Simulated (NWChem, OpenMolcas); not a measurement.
# What PBE and MP2 cost for CH3N2Si

CH3N2Si (SMILES N#C[SiH-]N) has 7 atoms, and is taken here with a charge of −1 and with spin multiplicity 1. A run at the MP2/def2-SVP level (75 basis functions) took 37 s in NWChem, on 1 thread of an AMD EPYC 7R43 (Zen 3).

Neighbour distances include: Si–N 1.78 Å, Si–C 1.84 Å, C–N 1.16 Å, Si–H 1.53 Å. Single points, computed with NWChem 7.3.0.

| Method | Basis | Energy (hartree) | Correlation energy (hartree) | HOMO–LUMO gap (eV) | Wall time | Hardware | Notes |
| --- | --- | --- | --- | --- | --- | --- | --- |
| PBE | def2-SVP (75 functions) | −438.38670 | – | 3.00 | 44 s | 1 thread, AMD EPYC 7R43 (Zen 3) | also forces |
| HF | def2-SVP (75 functions) | −437.23923 | – | 10.29 | 14 s | 1 thread, AMD EPYC 7R43 (Zen 3) | also forces |
| B3LYP | 6-31G* (70 functions) | −438.92093 | – | 4.53 | 14 s | 1 thread, AMD EPYC 9R45 (Zen 5) | Cartesian functions; also forces |
| PBE0 | def2-SVP (75 functions) | −438.41891 | – | – | 37 s | 1 thread, AMD EPYC 7R43 (Zen 3) | also forces |
| B2PLYP | STO-3G (27 functions) | −433.11184 | – | – | 3.6 s | 1 thread, AMD EPYC 9R45 (Zen 5) | 8 frozen orbitals |
| MP2 | def2-SVP (75 functions) | −437.78711 | −0.54788 | – | 37 s | 1 thread, AMD EPYC 7R43 (Zen 3) | 8 frozen orbitals; also forces |

On like hardware and at like settings, PBE0/def2-SVP took about 0.84 times as long as PBE/def2-SVP. A ratio under one can come from fewer iterations or a quieter host. No ratio to PBE/def2-SVP is drawn for B3LYP/6-31G*, B2PLYP/STO-3G or MP2/def2-SVP, since the runs differ in hardware or settings. The highest filled level lies above zero in at least one run, where the extra charge is then held only by the finite basis.

The geometry is the same as above. Single points, run with OpenMolcas 26.06. Each run used 1 thread of an Arm Neoverse V1.

| Method | Basis | Energy (hartree) | Correlation energy (hartree) | HOMO–LUMO gap (eV) | Notes |
| --- | --- | --- | --- | --- | --- |
| PBE | def2-SVP (75 functions) | −438.38670 | – | 3.00 | also forces |
| HF | def2-SVP (75 functions) | −437.23923 | – | 10.29 | also forces |
| PBE0 | def2-SVP (75 functions) | −438.41891 | – | 4.85 | also forces |
| B2PLYP | STO-3G (27 functions) | −433.11184 | – | – | 8 frozen orbitals |
| MP2 | def2-SVP (75 functions) | −437.78711 | −0.54788 | – | 8 frozen orbitals |

With matching settings and hardware, PBE0/def2-SVP took about as long as PBE/def2-SVP. No ratio to PBE/def2-SVP is drawn for B2PLYP/STO-3G or MP2/def2-SVP, since the runs differ in settings. The highest filled level lies above zero in at least one run, where the extra charge is then held only by the finite basis.

The MP2/def2-SVP (NWChem) run was launched with `python run.py`.

Times are wall-clock times, each measured once on a host shared with other jobs, which makes it rough. Results belong to these settings; their convergence is not shown here.
